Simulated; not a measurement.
# What HF and r²SCAN cost for Si3H3Cl

Si3H3Cl (SMILES [Si]=[Si]([SiH3])Cl) has 7 atoms, and is taken here as neutral and with spin multiplicity 1. A run at the r²SCAN-D4/def2-SVP level (87 basis functions) finished in 5.8 s, on 1 thread of an Intel Xeon at 2.5 GHz (Skylake/Cascade Lake).

Neighbour distances: Si–Cl 2.20 Å, Si–Si 2.20 to 2.32 Å, Si–H 1.47 to 1.48 Å. Single points, computed with an electronic-structure code. Each one ran with 1 thread of an Intel Xeon at 2.5 GHz (Skylake/Cascade Lake).
- r²SCAN-D4 (def2-SVP, 87 functions; no search from other starts): 5.8 s; energy −1329.89489 hartree
- HF (STO-3G, 39 functions): 1.5 s; energy −1313.04754 hartree

No ratio is drawn from the two times, since the runs differ in settings.

The r²SCAN-D4/def2-SVP run was launched with `dft run input.yaml --threads 1 --pin off --max-ram 2610MiB --events-out events.jsonl --progress --plain --runs-dir runs`.

Times are wall-clock times, each measured once on a host shared with other jobs, which makes it rough. The program was a development build of December 2026, and later builds may differ in speed. Unless noted, its times include a search for a lower state from other starts. Results belong to these settings; their convergence is not shown here.
